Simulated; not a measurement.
# C2H5AsS at 11 levels of theory: results, times and hardware

C2H5AsS (SMILES SC1C[AsH]1) has 9 atoms, and is taken here as neutral and with spin multiplicity 1. A run at the CCSD(T)/def2-TZVPP level (222 basis functions) took 2.1 min, on 4 threads of an Arm Neoverse V1. Every run below took under five minutes.

Neighbour distances include: C–As 1.99 to 2.00 Å, C–S 1.78 Å, C–C 1.48 Å, As–H 1.53 Å. Single points, computed with an electronic-structure code. Hardware for each run: 4 threads of an Arm Neoverse V1.

| Method | Basis | Energy (hartree) | Correlation energy (hartree) | HOMO–LUMO gap (eV) | Dipole (D) | Wall time | Notes |
| --- | --- | --- | --- | --- | --- | --- | --- |
| BLYP-D4 | def2-TZVPP (222 functions) | −2713.31707 | – | 4.22 | – | 2.2 s |  |
| revPBE-D4 | def2-TZVPP (222 functions) | −2713.05352 | – | 4.29 | – | 2.2 s |  |
| B97M-V | def2-TZVPP (222 functions) | −2712.78735 | – | 4.71 | – | 10 s |  |
| r²SCAN-D4 | def2-TZVPP (222 functions) | −2713.21676 | – | 4.67 | 1.17 | 5.5 s | also forces |
| HSE06-D4 | def2-TZVPP (222 functions) | −2712.78885 | – | 5.45 | – | 3.5 s |  |
| PBE0-D4 | def2-TZVPP (222 functions) | −2712.79972 | – | 6.22 | – | 3.3 s |  |
| ωB97X-V | def2-TZVPP (222 functions) | −2713.00860 | – | 10.50 | – | 8.5 s |  |
| B2PLYP | def2-TZVPP (222 functions) | −2712.72354 | – | – | – | 6.0 s | 16 frozen orbitals |
| MP2 | def2-QZVPP (423 functions) | −2711.54814 | −1.11112 | – | – | 23 s | 16 frozen orbitals |
| RPA@PBE | def2-TZVPP (222 functions) | −2711.59793 | −1.27457 | – | – | 4.8 s | 16 frozen orbitals |
| CCSD(T) | def2-TZVPP (222 functions) | −2711.23889 | −0.86179 | – | – | 2.1 min | 16 frozen orbitals |

On like hardware and at like settings, B2PLYP/def2-TZVPP took about 2.8 times as long as BLYP-D4/def2-TZVPP, RPA@PBE/def2-TZVPP about 2.2 times and CCSD(T)/def2-TZVPP about 57 times. No ratio to BLYP-D4/def2-TZVPP is drawn for r²SCAN-D4/def2-TZVPP or MP2/def2-QZVPP, since the runs differ in settings.

The CCSD(T)/def2-TZVPP run was launched with `dft run in.yaml --threads 4 --pin off --events-out ev --progress --plain --max-ram 10444MiB`.

Each time is the wall time of a single run on a shared host, where other jobs can slow it. The program was a development build of December 2026, and later builds may differ in speed. Unless noted, its times include a search for a lower state from other starts. The results hold for the settings shown, and need not be converged.
